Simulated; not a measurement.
Si11AsH22 at 2 levels of theory: results, times and hardware

Si11AsH22 has 34 atoms, and is taken here as neutral and with spin multiplicity 4, which need not be its ground state. A run at the ωB97X/def2-SVP level (340 basis functions) took 17 s, on one NVIDIA H100 GPU and 2 threads of an AMD EPYC 7R13 (Zen 3).

Neighbour distances: Si–As 2.38 Å, Si–Si 2.34 to 2.35 Å, As–H 1.56 Å, Si–H 1.50 Å. Single point, run with an electronic-structure code. Settings: def2-SVP (340 functions); unrestricted. ωB97X took 17 s on one NVIDIA H100 GPU and 2 threads of an AMD EPYC 7R13 (Zen 3). Result: energy −5432.04117 hartree.

Another geometry was used too. Neighbour distances: Si–As 2.33 to 2.42 Å, Si–Si 2.23 to 2.42 Å, As–H 1.53 Å, Si–H 1.41 to 1.63 Å. The geometry need not be a minimum. Single point with forces, computed with an electronic-structure code. Settings: def2-mTZVP (344 functions); unrestricted; scalar-relativistic. PBE took 21 s on one NVIDIA H100 GPU and 2 threads of an AMD EPYC 7R13 (Zen 3). Result: energy −5456.76502 hartree, dipole 0.29 D.

The ωB97X/def2-SVP run was launched with:
    dft run in.yaml --threads 2 --pin off --events-out ev --progress --plain --max-ram 22528MiB --backend cuda --devices 0, --max-vram 18GiB

Each time is the wall time of a single run on a host shared with other jobs, which makes it rough. Other jobs may have used the GPU too. The program was a development build of December 2026, and later builds may differ in speed. Unless noted, its times include a search for a lower state from other starts. Results belong to these settings; their convergence is not shown here.
